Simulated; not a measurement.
# Timings for CH7FOSi2: PBE, CCSD(T) and more

CH7FOSi2 (SMILES FC[SiH2]O[SiH3]) has 12 atoms, and is taken here as neutral and with spin multiplicity 1. A run at the CCSD(T)/def2-TZVPP level (275 basis functions) finished in 3.9 min, on 4 threads of an Arm Neoverse V1. Every run below took under five minutes.

Neighbour distances include: Si–O 1.63 to 1.64 Å, Si–C 1.89 Å, C–F 1.40 Å, Si–H 1.48 to 1.49 Å. Single points, computed with an electronic-structure code. Each run used 4 threads of an Arm Neoverse V1.

| Method | Basis | Energy (hartree) | Correlation energy (hartree) | HOMO–LUMO gap (eV) | Dipole (D) | Wall time | Notes |
| --- | --- | --- | --- | --- | --- | --- | --- |
| PBE-D4 | def2-TZVPP (275 functions) | −796.01489 | – | 5.90 | 1.20 | 2.8 s | also forces |
| r²SCAN-D4 | def2-TZVPP (275 functions) | −796.39630 | – | 6.63 | 1.27 | 6.0 s | also forces |
| B3LYP-D4 | def2-TZVPP (275 functions) | −796.61895 | – | 7.85 | 1.30 | 6.0 s | also forces |
| PBE0-D4 | def2-TZVPP (275 functions) | −796.08344 | – | 8.26 | – | 3.6 s |  |
| ωB97X-V | def2-TZVPP (275 functions) | −796.39306 | – | 12.72 | – | 9.0 s |  |
| B2PLYP | def2-TZVPP (275 functions) | −796.17237 | – | – | – | 6.5 s | 13 frozen orbitals |
| MP2 | def2-QZVPP (521 functions) | −795.31674 | −0.97473 | – | – | 28 s | 13 frozen orbitals |
| CCSD(T) | def2-TZVPP (275 functions) | −795.29491 | −0.98200 | – | – | 3.9 min | 13 frozen orbitals |

At the same numerical settings on the same kind of machine, r²SCAN-D4/def2-TZVPP took about 2.2 times as long as PBE-D4/def2-TZVPP, and B3LYP-D4/def2-TZVPP about 2.2 times. No ratio to PBE-D4/def2-TZVPP is drawn for the other higher levels, since the runs differ in settings.

The CCSD(T)/def2-TZVPP run was launched with `dft run in.yaml --threads 4 --pin off --events-out ev --progress --plain --max-ram 10444MiB`.

Times are wall-clock times, each measured once on a host shared with other jobs, which makes it rough. The times of the program are those of a development build of December 2026. Unless noted, its times include a search for a lower state from other starts. Results belong to these settings; their convergence is not shown here.
